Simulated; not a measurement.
C6H5O2: results and run times by method

C6H5O2 (SMILES [O-]c1cccc(O)c1) has 13 atoms, and is taken here with a charge of −1 and with spin multiplicity 1. A run at the CCSD(T)/aug-cc-pVDZ level (221 basis functions) needed 3.4 min, on 8 threads of an Intel Xeon at 2.5 GHz (Skylake/Cascade Lake). Every run below took under five minutes.

Neighbour distances: C–O 1.26 to 1.38 Å, C–C 1.38 to 1.44 Å, O–H 0.96 Å, C–H 1.08 to 1.09 Å. Single points, computed with an electronic-structure code.

Method   Basis                        Energy (hartree)  Correlation energy (hartree)  Wall time  Hardware
LDA      def2-TZVPD (347 functions)   −379.11031        –                             3.1 s      4 threads, Arm Neoverse V2
PBE      def2-TZVPD (347 functions)   −381.83822        –                             4.9 s      4 threads, Arm Neoverse V2
r²SCAN   def2-TZVPD (347 functions)   −382.08022        –                             9.8 s      4 threads, Arm Neoverse V2
HF       def2-TZVPD (347 functions)   −379.99693        –                             6.5 s      4 threads, Arm Neoverse V2
B3LYP    def2-TZVPD (347 functions)   −382.28929        –                             6.3 s      4 threads, Arm Neoverse V2
ωB97M-V  def2-TZVPD (347 functions)   −382.15360        –                             22 s       4 threads, Arm Neoverse V2
ωB97X-V  def2-TZVPD (347 functions)   −382.16292        –                             18 s       4 threads, Arm Neoverse V2
MP2      aug-cc-pVTZ (475 functions)  −381.44713        −1.45846                      76 s       8 threads, Intel Xeon at 2.5 GHz (Skylake/Cascade Lake)
CCSD(T)  aug-cc-pVDZ (221 functions)  −381.20252        −1.29951                      3.4 min    8 threads, Intel Xeon at 2.5 GHz (Skylake/Cascade Lake)

At the same numerical settings on the same kind of machine, r²SCAN/def2-TZVPD took about 2.0 times as long as PBE/def2-TZVPD, and ωB97M-V/def2-TZVPD about 4.5 times. No ratio to PBE/def2-TZVPD is drawn for MP2/aug-cc-pVTZ or CCSD(T)/aug-cc-pVDZ, since the runs differ in hardware and settings.

The CCSD(T)/aug-cc-pVDZ run was launched with:
    dft run input.yaml --threads 8 --pin off --max-ram 24576MiB --backend cpu --events-out ev --progress --plain --runs-dir out

Each time is the wall time of a single run on a shared host, where other jobs can slow it. The program was a development build of December 2026, and later builds may differ in speed. Unless noted, its times include a search for a lower state from other starts. The results hold for the settings shown, and need not be converged.
